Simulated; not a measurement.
# TiFe2: results and run times by method

The system is a crystal of composition TiFe2. A run at the r²SCAN level (6 atoms, 6×6×4 k mesh) needed 37 s, on 2 threads of an Intel Xeon 6975P-C (Granite Rapids). Every run below took under ten minutes.

Starting cell: 6 atoms, space group Cmmm, edges of 6.264, 6.264 and 3.929 Å, angles of 90°, 90° and 152.2°, 12.00 Å³ per atom. Relaxation of cell and atoms, run with an electronic-structure code. Further output: populations and fields on a grid. Settings: plane waves to 420 eV with PAW; a 12×12×10 k mesh; spin-polarised. PBEsol took 5.0 min on 2 threads of an Arm Neoverse V2. Result: relaxed volume 12.00 Å³/atom, no gap, net moment 5.15 μB.

Another cell: 6 atoms, space group Cmmm, edges of 6.576, 6.576 and 4.140 Å, angles of 90°, 90° and 144.1°, 17.51 Å³ per atom. Single point with forces, stress and populations, computed with an electronic-structure code. Settings: plane waves to 500 eV with PAW; a 6×6×4 k mesh; spin-polarised. r²SCAN took 37 s on 2 threads of an Intel Xeon 6975P-C (Granite Rapids). Result: no gap, pressure −19.6 GPa, largest force 0.353 eV/Å, net moment 8.35 μB.

The r²SCAN run was launched with `dft run input.yaml --threads 2 --pin off --max-ram 5120MiB --backend cpu --events-out ev --progress --plain --runs-dir out`.

Each time is the wall time of a single run on a shared host, where other jobs can slow it. The times of the program are those of a development build of December 2026. With spin, its times can include a search for a lower state. Some runs may not have reached the lowest state. The results hold for the settings shown, and need not be converged.
